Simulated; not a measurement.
# What r²SCAN and CCSD(T) cost for C4H11In

C4H11In (SMILES CC[CH2][InH][CH3]) has 16 atoms, and is taken here as neutral and with spin multiplicity 1. A run at the CCSD(T)/def2-SVP level (137 basis functions) needed 48 s, on 2 threads of an Arm Neoverse V1. Every run below took under a minute.

Neighbour distances: In–C 2.17 to 2.18 Å, C–C 1.52 Å, In–H 1.75 Å, C–H 1.10 to 1.11 Å. Single points, computed with an electronic-structure code. Settings: core potential. Each one ran with 2 threads of an Arm Neoverse V1.
- PBE0 (def2-SVPD, 200 functions; also forces): 9.9 s; energy −348.83960 hartree, HOMO–LUMO gap 5.68 eV, dipole 0.76 D
- MP2 (def2-TZVPP, 328 functions; 8 frozen orbitals): 14 s; energy −348.12619 hartree, correlation energy −1.01430 hartree
- CCSD(T) (def2-SVP, 137 functions; 8 frozen orbitals): 48 s; energy −347.70728 hartree, correlation energy −0.77459 hartree

No ratio to PBE0/def2-SVPD is drawn for MP2/def2-TZVPP or CCSD(T)/def2-SVP, since the runs differ in settings.

Another geometry was used too. Neighbour distances: In–C 2.23 to 2.26 Å, C–C 1.52 to 1.53 Å, In–H 1.77 Å, C–H 1.09 to 1.10 Å. Single point, run with an electronic-structure code. Settings: def2-SVP (137 functions); no search from other starts; core potential. r²SCAN-D4 took 3.6 s on 2 threads of an Arm Neoverse V1. Result: energy −348.98857 hartree, HOMO–LUMO gap 4.14 eV.

The CCSD(T)/def2-SVP run was launched with `dft run input.yaml --threads 2 --pin off --max-ram 6090MiB --events-out events.jsonl --progress --plain --runs-dir runs`.

Times are wall-clock times, each measured once on a shared host, where other jobs can slow it. The times of the program are those of a development build of December 2026. Unless noted, its times include a search for a lower state from other starts. The results hold for the settings shown, and need not be converged.
